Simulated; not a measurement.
# NaTlS2 at 4 levels of theory: results, times and hardware

The system is a crystal of composition NaTlS2. A run at the HSE06 level (8 atoms, 4×4×4 k mesh) needed 1.8 min, on one NVIDIA H100 GPU and 2 threads of an AMD EPYC 7R13 (Zen 3). Every run below took under five minutes.

Cell: 8 atoms, space group I-42d, edges of 7.006 Å, angles of 124.7°, 124.7° and 82.1°, 27.94 Å³ per atom. Single points with forces and stress, run with an electronic-structure code. Settings: no spin polarisation.
- PBE (plane waves to 420 eV with PAW; 6×6×6 mesh; also bands on a path): 18 s on 2 threads of an AMD EPYC 7R13 (Zen 3); gap 1.15 eV, pressure 1.3 GPa, largest force 0.131 eV/Å
- r²SCAN (plane waves to 500 eV with PAW; 4×4×4 mesh): 11 s on 2 threads of an Arm Neoverse V2; gap 1.46 eV, pressure 0.0 GPa, largest force 0.001 eV/Å
- HSE06 (plane waves to 420 eV with PAW; 4×4×4 mesh; also bands on a path): 1.8 min on one NVIDIA H100 GPU and 2 threads of an AMD EPYC 7R13 (Zen 3); gap 2.01 eV, pressure −0.4 GPa, largest force 0.167 eV/Å
- PBE0 (plane waves to 420 eV with PAW; 4×4×4 mesh; also bands on a path): 70 s on one NVIDIA H100 GPU and 2 threads of an AMD EPYC 7R13 (Zen 3); gap 2.66 eV, pressure −0.5 GPa, largest force 0.183 eV/Å

No ratio to PBE is drawn for r²SCAN, HSE06 or PBE0, since the runs differ in hardware and settings.

Starting cell: 8 atoms, space group I-42d, edges of 7.220 Å, angles of 126.9°, 126.9° and 78.4°, 29.13 Å³ per atom. Relaxation of cell and atoms, run with an electronic-structure code. Settings: plane waves to 500 eV with PAW; a 6×6×6 k mesh; no spin polarisation. r²SCAN took 98 s on 2 threads of an AMD EPYC 7R13 (Zen 3). Result: relaxed volume 27.94 Å³/atom, gap 1.46 eV.

The r²SCAN (relaxation) run was launched with `dft run input.yaml --threads 2 --pin off --max-ram 18432MiB --backend cpu --events-out ev --progress --plain --runs-dir out`.

Times are wall-clock times, each measured once on a host shared with other jobs, which makes it rough. Other jobs may have used the GPU too. The program was a development build of December 2026, and later builds may differ in speed. Gaps are read on the k mesh, which can miss the band edges. The results hold for the settings shown, and need not be converged.
